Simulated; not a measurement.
The cost of calculations on BGe2H

BGe2H has 4 atoms, and is taken here as neutral and with spin multiplicity 3, which need not be its ground state. A run at the CCSDT(Q)/cc-pVDZ level (73 basis functions) needed 5.4 min, on 1 thread of an Arm Neoverse V2.

Neighbour distances: B–Ge 1.98 to 2.04 Å, Ge–H 1.59 Å. Single points, run with an electronic-structure code. Settings: cc-pVDZ (73 functions). Each run used 1 thread of an Arm Neoverse V2.

Method    Energy (hartree)  Correlation energy (hartree)  Dipole (D)  Wall time  Notes
LDA       −4172.64925       –                             –           8.5 s      unrestricted
PBE       −4178.59367       –                             –           17 s       unrestricted
r²SCAN    −4179.21773       –                             0.33        45 s       unrestricted; also forces
HF        −4175.82476       –                             –           20 s       unrestricted
B3LYP     −4179.35808       –                             –           11 s       unrestricted
PBE0      −4178.70029       –                             0.44        10 s       unrestricted; also forces
ωB97M-V   −4179.01823       –                             0.33        48 s       unrestricted; also forces
B2PLYP    −4178.39241       –                             –           18 s       29 frozen orbitals; unrestricted
MP2       −4176.01255       −0.18778                      –           16 s       29 frozen orbitals; unrestricted
RPA@PBE   −4176.17801       −0.40306                      –           25 s       29 frozen orbitals; unrestricted
BCCD      −4176.06057       −0.23581                      –           1.8 min    29 frozen orbitals; unrestricted
CCSD(T)   −4176.07120       −0.25102                      –           50 s       29 frozen orbitals; restricted open-shell; also forces
CCSDT(Q)  −4176.07423       −0.24947                      –           5.4 min    29 frozen orbitals; unrestricted

No ratio to PBE is drawn for the higher levels, because of different settings or searches for a lower state. ⟨S²⟩ of the unrestricted determinant reaches 2.19, against 2.00 for a pure spin state. MP2 gives 80 % of the correlation energy of BCCD. The T1 diagnostic reaches 0.076, so coupled cluster is less dependable here than usual.

The CCSDT(Q) run was launched with:
    dft run in.yaml --threads 1 --pin off --events-out ev --progress --plain --max-ram 2393MiB

Times are wall-clock times, each measured once on a shared host, where other jobs can slow it. The program was a development build of December 2026, and later builds may differ in speed. Unless noted, its times include a search for a lower state from other starts. The results hold for the settings shown, and need not be converged.
